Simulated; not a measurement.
# How long does HSE06 take for Ga14SnN16?

The system is a supercell of composition Ga14SnN16 with a charge of −2 per cell. A run at the HSE06 level (31 atoms, 1×1×1 shifted k mesh) finished in 39 s, on 8 threads of an Arm Neoverse V2. Every run below took under a minute.

Cell: 31 atoms, edges of 6.437, 6.437 and 10.487 Å, angles of 90°, 90° and 120°, 12.14 Å³ per atom. Single points with forces, run with an electronic-structure code. Settings: no spin polarisation. Each run used 8 threads of an Arm Neoverse V2.
- LDA (plane waves to 420 eV with PAW (an earlier set); 1×1×1 shifted mesh): 2.7 s; gap 2.38 eV, largest force 0.474 eV/Å
- PBE (plane waves to 420 eV with PAW (an earlier set); 2×2×2 shifted mesh): 7.4 s; gap 1.57 eV, largest force 0.255 eV/Å
- r²SCAN (plane waves to 500 eV with PAW (an earlier set); 1×1×1 shifted mesh): 4.9 s; gap 2.87 eV, largest force 0.358 eV/Å
- HSE06 (plane waves to 420 eV with PAW (an earlier set); 1×1×1 shifted mesh): 39 s; gap 3.92 eV, largest force 0.521 eV/Å

With matching settings and hardware, HSE06 took about 15 times as long as LDA. No ratio to LDA is drawn for r²SCAN, since the runs differ in settings. The gap is 1.54 eV wider with HSE06 than with LDA. At one k point in this cell, the results of HSE06 may be off.

The HSE06 run was launched with `dft run input.yaml --threads 8 --pin off --max-ram 18841MiB --backend cpu --events-out ev --progress --plain --runs-dir out`.

Each time is the wall time of a single run on a shared host, where other jobs can slow it. The program was a development build of December 2026, and later builds may differ in speed. Gaps lie between the cell's highest filled and lowest empty level on the k mesh. The 1×1×1 mesh is coarse, and a denser one would cost more. Results belong to these settings; their convergence is not shown here.
